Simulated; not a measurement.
# What HF and r²SCAN cost for C6H4FNO

C6H4FNO (SMILES O=Cc1cncc(F)c1) has 13 atoms, and is taken here as neutral and with spin multiplicity 1. A run at the r²SCAN-D4/def2-SVP level (146 basis functions) needed 5.4 s, on 2 threads of an Intel Xeon at 2.5 GHz (Skylake/Cascade Lake).

Neighbour distances include: C–F 1.34 Å, C–O 1.20 Å, C–N 1.32 Å, C–C 1.38 to 1.47 Å. Single points, computed with an electronic-structure code. Hardware for each run: 2 threads of an Intel Xeon at 2.5 GHz (Skylake/Cascade Lake).
- r²SCAN-D4 (def2-SVP, 146 functions; no search from other starts): 5.4 s; energy −460.25783 hartree, HOMO–LUMO gap 3.16 eV
- HF (STO-3G, 49 functions): 0.97 s; energy −452.31825 hartree

No cost ratio is given, since the runs differ in settings.

The r²SCAN-D4/def2-SVP run was launched with `dft run input.yaml --threads 2 --pin off --max-ram 5220MiB --events-out events.jsonl --progress --plain --runs-dir runs`.

Each time is the wall time of a single run on a host shared with other jobs, which makes it rough. The times of the program are those of a development build of December 2026. Unless noted, its times include a search for a lower state from other starts. Results belong to these settings; their convergence is not shown here.
